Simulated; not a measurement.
# HfSi3: results and run times by method

HfSi3 has 4 atoms, and is taken here as neutral and with spin multiplicity 3, which need not be its ground state. A run at the PBE0-D4/def2-TZVPD level (172 basis functions) needed 6.5 s, on 4 threads of an Arm Neoverse V1.

Neighbour distances: Hf–Si 2.46 to 2.52 Å, Si–Si 2.44 to 2.68 Å. Single points, run with an electronic-structure code. Settings: def2-TZVPD (172 functions); unrestricted; no search from other starts; core potential. Each one ran with 4 threads of an Arm Neoverse V1.
- PBE-D4 (started from an earlier run): 4.0 s; energy −916.00934 hartree
- r²SCAN-D4 (started from an earlier run): 9.5 s; energy −916.34292 hartree
- PBE0-D4: 6.5 s; energy −916.03029 hartree

No ratio to PBE-D4 is drawn for r²SCAN-D4 or PBE0-D4, because of different settings or a start from an earlier run.

The PBE0-D4 run was launched with `dft run in.yaml --threads 4 --pin off --events-out ev --progress --plain --max-ram 3916MiB`.

Each time is the wall time of a single run on a shared host, where other jobs can slow it. The times of the program are those of a development build of December 2026. The results hold for the settings shown, and need not be converged.
